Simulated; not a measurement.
How long does r²SCAN take for C2H9AlS?

C2H9AlS has 13 atoms, and is taken here as neutral and with spin multiplicity 1. A run at the r²SCAN-D4/def2-SVP level (109 basis functions) needed 2.2 s, on 2 threads of an Arm Neoverse V1. Every run below took under ten seconds.

Neighbour distances include: Al–S 2.53 Å, C–S 1.84 Å, Al–C 2.04 Å, C–C 1.53 Å. No bond of normal length joins C2H7AlS, H and H, which come within 0.81 Å. Single points, run with an electronic-structure code. Each one ran with 2 threads of an Arm Neoverse V1.

Method     Basis                     Energy (hartree)  HOMO–LUMO gap (eV)  Wall time  Notes
r²SCAN-D4  def2-SVP (109 functions)  −721.82523        5.78                2.2 s      no search from other starts
HF         STO-3G (37 functions)     −712.17954        –                   0.16 s

No cost ratio is given, since the runs differ in settings.

The r²SCAN-D4/def2-SVP run was launched with:
    dft run input.yaml --threads 2 --pin off --max-ram 5220MiB --events-out events.jsonl --progress --plain --runs-dir runs

Times are wall-clock times, each measured once on a shared host, where other jobs can slow it. The times of the program are those of a development build of December 2026. Unless noted, its times include a search for a lower state from other starts. The results hold for the settings shown, and need not be converged.
